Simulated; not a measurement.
CH9AlSi at 12 levels of theory: results, times and hardware

CH9AlSi has 12 atoms, and is taken here as neutral and with spin multiplicity 1. A run at the CCSD(T)/def2-TZVPP level (241 basis functions) took 68 s, on 4 threads of an Intel Xeon at 2.5 GHz. Every run below took under five minutes.

Neighbour distances include: Al–Si 2.63 Å, Al–C 2.13 Å, Si–H 1.49 Å, Al–H 1.58 to 1.66 Å. The geometry comes from a search for a transition state. Single points, computed with an electronic-structure code. Each one ran with 4 threads of an Intel Xeon at 2.5 GHz.

Method     Basis                       Energy (hartree)  Correlation energy (hartree)  HOMO–LUMO gap (eV)  Wall time  Notes
LDA        def2-TZVPP (241 functions)  −572.72265        –                             –                   2.2 s
PBE-D4     def2-TZVPP (241 functions)  −575.03542        –                             –                   3.3 s
B97M-V     def2-TZVPP (241 functions)  −575.26349        –                             –                   12 s
r²SCAN-D4  def2-TZVPP (241 functions)  −575.30751        –                             –                   5.0 s
HF         STO-3G (32 functions)       −567.10296        –                             –                   0.31 s
B3LYP-D4   def2-TZVPP (241 functions)  −575.45681        –                             –                   5.5 s
PBE0-D4    def2-TZVPP (241 functions)  −575.09768        –                             6.12                5.0 s
ωB97M-V    def2-TZVPP (241 functions)  −575.28798        –                             –                   12 s
B2PLYP     def2-TZVPP (241 functions)  −575.09244        –                             –                   9.6 s      11 frozen orbitals
MP2        def2-QZVPP (467 functions)  −574.37140        −0.47361                      –                   36 s       11 frozen orbitals
RPA@PBE    def2-TZVPP (241 functions)  −574.69305        −0.85828                      –                   8.5 s      11 frozen orbitals
CCSD(T)    def2-TZVPP (241 functions)  −574.40037        −0.52136                      –                   68 s       11 frozen orbitals

At the same numerical settings on the same kind of machine, B2PLYP/def2-TZVPP took about 2.9 times as long as PBE-D4/def2-TZVPP, RPA@PBE/def2-TZVPP about 2.6 times and CCSD(T)/def2-TZVPP about 21 times. No ratio to PBE-D4/def2-TZVPP is drawn for MP2/def2-QZVPP, since the runs differ in settings.

The CCSD(T)/def2-TZVPP run was launched with:
    dft run in.yaml --threads 4 --pin off --events-out ev --progress --plain --max-ram 9574MiB

Each time is the wall time of a single run on a shared host, where other jobs can slow it. The program was a development build of December 2026, and later builds may differ in speed. Unless noted, its times include a search for a lower state from other starts. The results hold for the settings shown, and need not be converged.
